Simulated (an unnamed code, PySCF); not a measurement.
How long does PBE0 take for C6H6BBr?

C6H6BBr (SMILES BrC1=CC=CBC=C1) has 14 atoms, and is taken here as neutral and with spin multiplicity 1. A TDDFT calculation at the PBE0/def2-SVPD level (229 basis functions) took 47 s in PySCF, on 1 thread of an Arm Neoverse V1.

Neighbour distances include: C–Br 1.93 Å, C–C 1.36 to 1.41 Å, B–C 1.53 Å, C–H 1.08 to 1.09 Å. Single points, run with the unnamed code. Hardware for each run: 4 threads of an Arm Neoverse V1.

Method     Basis                     Energy (hartree)  Notes
r²SCAN-D4  def2-SVP (160 functions)  −2830.55781       no search from other starts
HF         STO-3G (59 functions)     −2796.90007

Neighbour distances include: C–Br 1.93 Å, C–C 1.36 to 1.41 Å, B–C 1.53 Å, C–H 1.08 to 1.09 Å. TDDFT calculation with polarisability and fields on a grid, run with PySCF 2.14.0 (with in-house routines). Settings: def2-SVPD (229 functions); density fitting. PBE0 (6 singlets and 2 triplets) took 47 s on 1 thread of an Arm Neoverse V1. Result: lowest singlet excitation 4.31 eV, HOMO–LUMO gap 4.84 eV.

The r²SCAN-D4/def2-SVP run was launched with:
    dft run input.yaml --threads 4 --pin off --max-ram 7830MiB --events-out events.jsonl --progress --plain --runs-dir runs

Each time is the wall time of a single run on a host shared with other jobs, which makes it rough. The unnamed code was a development build of December 2026. The results hold for the settings shown, and need not be converged.
